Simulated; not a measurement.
The cost of calculations on PtS3

PtS3 has 4 atoms, and is taken here with a charge of −1 and with spin multiplicity 4, which need not be its ground state. A run at the CCSD(T)/def2-SVPD level (116 basis functions) finished in 64 s, on 2 threads of an Arm Neoverse V2, building on an earlier run. Every run below took under five minutes.

Neighbour distances: Pt–S 2.17 to 2.41 Å, S–S 2.08 Å. Single points, computed with an electronic-structure code. Settings: unrestricted; no search from other starts; core potential; started from an earlier run. Each one ran with 2 threads of an Arm Neoverse V2.

Method     Basis                       Energy (hartree)  Correlation energy (hartree)  Wall time  Notes
PBE-D4     def2-TZVPD (181 functions)  −1313.65987       –                             4.9 s
B97M-V     def2-TZVPD (181 functions)  −1313.76767       –                             21 s
r²SCAN-D4  def2-TZVPD (181 functions)  −1314.08228       –                             13 s
B3LYP-D4   def2-TZVPD (181 functions)  −1314.19378       –                             10 s
LC-ωPBE    def2-TZVPD (181 functions)  −1313.73444       –                             17 s
PBE0-D4    def2-TZVPD (181 functions)  −1313.67487       –                             8.5 s
PBE-QIDH   def2-TZVPD (181 functions)  −1313.21876       –                             16 s       15 frozen orbitals
MP2        def2-TZVPD (181 functions)  −1312.10127       −0.96260                      7.0 s      15 frozen orbitals
RPA@PBE    def2-TZVPD (181 functions)  −1312.50493       −1.46272                      9.5 s      15 frozen orbitals
CCSD(T)    def2-SVPD (116 functions)   −1311.55177       −0.82923                      64 s       15 frozen orbitals

No ratio to PBE-D4/def2-TZVPD is drawn for the higher levels, because of different settings or a start from an earlier run. The highest filled level lies above zero in at least one run, where the extra charge is then held only by the finite basis. The T1 diagnostic reaches 0.047, so coupled cluster is less dependable here than usual.

The CCSD(T)/def2-SVPD run was launched with:
    dft run in.yaml --threads 2 --pin off --events-out ev --progress --plain --max-ram 4352MiB

Each time is the wall time of a single run on a host shared with other jobs, which makes it rough. The times of the program are those of a development build of December 2026. The results hold for the settings shown, and need not be converged.
